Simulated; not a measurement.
# CH9BOSi3 at 2 levels of theory: results, times and hardware

CH9BOSi3 (SMILES B[SiH]([SiH3])[SiH2]C=O) has 15 atoms, and is taken here as neutral and with spin multiplicity 1. A run at the r²SCAN-D4/def2-SVP level (141 basis functions) needed 9.3 s, on 2 threads of an Intel Xeon at 2.5 GHz (Skylake/Cascade Lake). Every run below took under ten seconds.

Neighbour distances include: Si–Si 2.35 Å, Si–C 1.91 Å, B–Si 1.94 Å, C–O 1.21 Å. Single points, run with an electronic-structure code. Hardware for each run: 2 threads of an Intel Xeon at 2.5 GHz (Skylake/Cascade Lake).
- r²SCAN-D4 (def2-SVP, 141 functions; no search from other starts): 9.3 s; energy −1011.45415 hartree, HOMO–LUMO gap 2.26 eV
- HF (STO-3G, 51 functions): 1.7 s; energy −997.64511 hartree

No cost ratio is given, since the runs differ in settings.

The r²SCAN-D4/def2-SVP run was launched with `dft run input.yaml --threads 2 --pin off --max-ram 5220MiB --events-out events.jsonl --progress --plain --runs-dir runs`.

Times are wall-clock times, each measured once on a host shared with other jobs, which makes it rough. The program was a development build of December 2026, and later builds may differ in speed. Unless noted, its times include a search for a lower state from other starts. Results belong to these settings; their convergence is not shown here.
